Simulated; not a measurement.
# The cost of calculations on CH6BeSeSi

CH6BeSeSi has 10 atoms, and is taken here as neutral and with spin multiplicity 1. A run at the r²SCAN-D4/def2-SVP level (103 basis functions) finished in 1.8 s, on 2 threads of an Arm Neoverse V1. Every run below took under ten seconds.

Neighbour distances include: Si–Se 2.12 Å, Be–Se 2.32 Å, Si–C 1.90 Å, Si–H 1.46 Å. Single points, run with an electronic-structure code. Each one ran with 2 threads of an Arm Neoverse V1.

| Method | Basis | Energy (hartree) | Wall time | Notes |
| --- | --- | --- | --- | --- |
| r²SCAN-D4 | def2-SVP (103 functions) | −2747.01527 | 1.8 s | no search from other starts |
| HF | STO-3G (43 functions) | −2714.51513 | 0.20 s |  |

No ratio is drawn from the two times, since the runs differ in settings.

The r²SCAN-D4/def2-SVP run was launched with `dft run input.yaml --threads 2 --pin off --max-ram 4350MiB --events-out events.jsonl --progress --plain --runs-dir runs`.

Times are wall-clock times, each measured once on a shared host, where other jobs can slow it. The times of the program are those of a development build of December 2026. Unless noted, its times include a search for a lower state from other starts. The results hold for the settings shown, and need not be converged.
